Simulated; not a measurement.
# What PBE and PBE-QIDH cost for C10H14Br2MnO4

C10H14Br2MnO4 has 31 atoms, and is taken here with a charge of −1 and with spin multiplicity 5, which need not be its ground state. A run at the PBE-QIDH/def2-TZVP level (659 basis functions) finished in 17 s, on one NVIDIA H100 GPU and 2 threads of an AMD EPYC 7R13 (Zen 3), building on an earlier run. Every run below took under a minute.

Neighbour distances include: Mn–Br 2.41 Å, Mn–O 1.91 Å, C–O 1.28 Å, C–C 1.41 to 1.51 Å. Single points, computed with an electronic-structure code. Settings: def2-TZVP (659 functions); unrestricted; no search from other starts; density fitting. Each one ran with one NVIDIA H100 GPU and 2 threads of an AMD EPYC 7R13 (Zen 3).
- PBE-D4 (started from an earlier run): 8.5 s; energy −6988.47484 hartree
- r²SCAN-D4 (started from an earlier run): 14 s; energy −6989.87262 hartree
- BHLYP-D4 (started from an earlier run): 12 s; energy −6989.84191 hartree
- HSE06-D4 (started from an earlier run): 18 s; energy −6988.64578 hartree
- PBE0-D4: 15 s; energy −6988.68156 hartree
- PBE-QIDH (37 frozen orbitals; started from an earlier run): 17 s; energy −6987.74819 hartree

No ratio to PBE-D4 is drawn for the higher levels, because of different settings or a start from an earlier run. The highest filled level lies above zero in at least one run, where the extra charge is then held only by the finite basis.

The PBE-QIDH run was launched with `dft run in.yaml --threads 2 --pin off --events-out ev --progress --plain --max-ram 32768MiB --backend cuda --devices 0, --max-vram 18GiB`.

Each time is the wall time of a single run on a host shared with other jobs, which makes it rough. Other jobs may have used the GPU too. The program was a development build of December 2026, and later builds may differ in speed. The results hold for the settings shown, and need not be converged.
